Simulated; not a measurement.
# How long does HSE06 take for ZrSi11O23?

The system is a supercell of composition ZrSi11O23 with a charge of +2 per cell. A run at the HSE06 level (35 atoms, 1×1×1 shifted k mesh) needed 12 s, on 8 threads of an Intel Xeon 6975P-C (Granite Rapids). Every run below took under a minute.

Cell: 35 atoms, edges of 7.454, 7.454 and 10.042 Å, angles of 70.3°, 70.3° and 71.4°, 13.75 Å³ per atom. Single points with forces, run with an electronic-structure code. Settings: no spin polarisation. Each run used 8 threads of an Intel Xeon 6975P-C (Granite Rapids).

| Method | Basis | k mesh | Gap (eV) | Largest force (eV/Å) | Wall time |
| --- | --- | --- | --- | --- | --- |
| PBE | PAW (an earlier set), 420 eV | 2×2×2 shifted | 3.80 | 0.023 | 3.8 s |
| r²SCAN | PAW (an earlier set), 500 eV | 1×1×1 shifted | 4.33 | 0.426 | 2.8 s |
| HSE06 | PAW (an earlier set), 420 eV | 1×1×1 shifted | 5.48 | 0.703 | 12 s |

No ratio to PBE is drawn for r²SCAN or HSE06, since the runs differ in settings.

The HSE06 run was launched with `dft run input.yaml --threads 8 --pin off --max-ram 19783MiB --backend cpu --events-out ev --progress --plain --runs-dir out`.

Times are wall-clock times, each measured once on a host shared with other jobs, which makes it rough. The times of the program are those of a development build of December 2026. Gaps lie between the cell's highest filled and lowest empty level on the k mesh. The 1×1×1 mesh is coarse, and a denser one would cost more. Results belong to these settings; their convergence is not shown here.
